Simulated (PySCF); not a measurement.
# How long does PBE0 take for C4H5AlO?

C4H5AlO has 11 atoms, and is taken here as neutral and with spin multiplicity 1. A TDDFT calculation at the PBE0/def2-SVPD level (167 basis functions) finished in 14 s in PySCF, on 1 thread of an Arm Neoverse V1. Every run below took under a minute.

Neighbour distances include: Al–O 2.10 Å, Al–C 1.97 Å, C–O 1.34 to 1.39 Å, C–C 1.36 to 1.42 Å. TDDFT calculations with polarisability, run with PySCF 2.14.0 (with in-house routines). Settings: def2-SVPD (167 functions); density fitting. Each run used 1 thread of an Arm Neoverse V1.

| Method | Lowest singlet excitation (eV) | HOMO–LUMO gap (eV) | Wall time | Notes |
| --- | --- | --- | --- | --- |
| KT3 | 4.21 | 3.90 | 11 s | 3 singlets and 2 triplets; continuum solvent, benzene |
| PBE0 | 4.73 | 5.61 | 14 s | 6 singlets and 2 triplets |

No ratio is drawn from the two times, since the runs differ in settings.

Times are wall-clock times, each measured once on a shared host, where other jobs can slow it. Results belong to these settings; their convergence is not shown here.
